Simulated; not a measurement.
# The cost of calculations on C6H19N3OTi

C6H19N3OTi has 30 atoms, and is taken here as neutral and with spin multiplicity 3, which need not be its ground state. A run at the PBE0-D4/def2-TZVP level (469 basis functions) took 19 s, on one NVIDIA H100 GPU and 2 threads of an AMD EPYC 7R13 (Zen 3). Every run below took under a minute.

Neighbour distances include: Ti–O 1.83 Å, Ti–N 1.90 to 1.91 Å, Ti–C 2.83 to 2.90 Å, C–N 1.44 to 1.45 Å. Single points, run with an electronic-structure code. Settings: def2-TZVP (469 functions); unrestricted; no search from other starts; density fitting. Each run used one NVIDIA H100 GPU and 2 threads of an AMD EPYC 7R13 (Zen 3).

| Method | Energy (hartree) | Wall time | Notes |
| --- | --- | --- | --- |
| PBE-D4 | −1328.41026 | 15 s | started from an earlier run |
| r²SCAN-D4 | −1328.91303 | 13 s | started from an earlier run |
| PBE0-D4 | −1328.45310 | 19 s |  |

No ratio to PBE-D4 is drawn for r²SCAN-D4 or PBE0-D4, because of different settings or a start from an earlier run.

The PBE0-D4 run was launched with `dft run in.yaml --threads 2 --pin off --events-out ev --progress --plain --max-ram 22528MiB --backend cuda --devices 0, --max-vram 18GiB`.

Times are wall-clock times, each measured once on a shared host, where other jobs can slow it. Other jobs may have used the GPU too. The times of the program are those of a development build of December 2026. Results belong to these settings; their convergence is not shown here.
